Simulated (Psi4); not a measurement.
# C3H3O: results and run times by method

C3H3O (SMILES O=C1[CH]C1) has 7 atoms, and is taken here as neutral and with spin multiplicity 4, which need not be its ground state. A run at the PBE0/aug-cc-pVDZ level (119 basis functions) needed 44 s in Psi4, on 1 thread of an Intel Xeon 6975P-C (Granite Rapids).

Neighbour distances: C–O 1.19 Å, C–C 1.35 to 1.62 Å, C–H 1.07 to 1.08 Å. Single points, computed with Psi4 1.11. Settings: aug-cc-pVDZ (119 functions); unrestricted.

| Method | Energy (hartree) | Dipole (D) | Wall time | Hardware | Notes |
| --- | --- | --- | --- | --- | --- |
| r²SCAN | −190.97072 | 2.15 | 91 s | 1 thread, Intel Xeon 6975P-C (Granite Rapids) | also forces |
| PBE0 | −190.85148 | 2.23 | 44 s | 1 thread, Intel Xeon 6975P-C (Granite Rapids) | also forces |
| ωB97M-V | −190.98500 | 2.38 | 9.4 min | 1 thread, Intel Xeon Platinum 8175M (Skylake) |  |

At the same numerical settings on the same kind of machine, PBE0 took about 0.49 times as long as r²SCAN. A ratio under one can come from fewer iterations or a quieter host. No ratio to r²SCAN is drawn for ωB97M-V, since the runs differ in hardware and settings.

The PBE0 run was launched with `psi4 c3h3o.dat c3h3o.out -n 1`.

Times are wall-clock times, each measured once on a host shared with other jobs, which makes it rough. Results belong to these settings; their convergence is not shown here.
